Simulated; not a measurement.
# How long does B3LYP take for CHBNO?

CHBNO (SMILES [NH]B=C=O) has 5 atoms, and is taken here as neutral and with spin multiplicity 2. A geometry optimisation at the B3LYP-D4/def2-SVP level (61 basis functions) needed 1.7 min, on 1 thread of an Arm Neoverse N1. Every run below took under five minutes.

Neighbour distances at the start: C–O 1.18 Å, B–N 1.26 Å, B–C 1.44 Å, N–H 0.99 Å. Geometry optimisations, computed with an electronic-structure code. Settings: unrestricted.
- PBE-D4 (STO-3G, 21 functions): 42 s on 1 thread of an Arm Neoverse V1; energy −190.70669 hartree, dipole 1.22 D
- B3LYP-D4 (def2-SVP, 61 functions): 1.7 min on 1 thread of an Arm Neoverse N1; energy −193.34324 hartree, dipole 1.87 D

No cost ratio is given, since the runs differ in hardware and settings.

The B3LYP-D4/def2-SVP run was launched with `dft run input.yaml --threads 1 --pin off --max-ram 2048MiB --backend cpu --events-out ev --progress --plain --runs-dir out`.

Each time is the wall time of a single run on a host shared with other jobs, which makes it rough. The times of the program are those of a development build of December 2026. Unless noted, its times include a search for a lower state from other starts. Results belong to these settings; their convergence is not shown here.
